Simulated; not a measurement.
# How long does CCSD(T) take for CH4FNO2W?

CH4FNO2W has 10 atoms, and is taken here as neutral and with spin multiplicity 3, which need not be its ground state. A run at the CCSD(T)/def2-SVP level (122 basis functions) finished in 3.8 min, on 2 threads of an Arm Neoverse V1. Every run below took under five minutes.

Neighbour distances include: W–F 1.93 Å, W–O 1.89 to 1.92 Å, W–C 1.86 Å, C–N 1.31 Å. Single points, computed with an electronic-structure code. Settings: unrestricted; core potential. Each run used 2 threads of an Arm Neoverse V1.

| Method | Basis | Energy (hartree) | Correlation energy (hartree) | Wall time | Notes |
| --- | --- | --- | --- | --- | --- |
| MP2 | def2-TZVPP (267 functions) | −411.95045 | −1.53676 | 37 s | 5 frozen orbitals |
| CCSD(T) | def2-SVP (122 functions) | −411.17171 | −1.21487 | 3.8 min | 5 frozen orbitals |

No cost ratio is given, since the runs differ in settings.

The CCSD(T)/def2-SVP run was launched with `dft run input.yaml --threads 2 --pin off --max-ram 5220MiB --events-out events.jsonl --progress --plain --runs-dir runs`.

Times are wall-clock times, each measured once on a host shared with other jobs, which makes it rough. The program was a development build of December 2026, and later builds may differ in speed. Unless noted, its times include a search for a lower state from other starts. The results hold for the settings shown, and need not be converged.
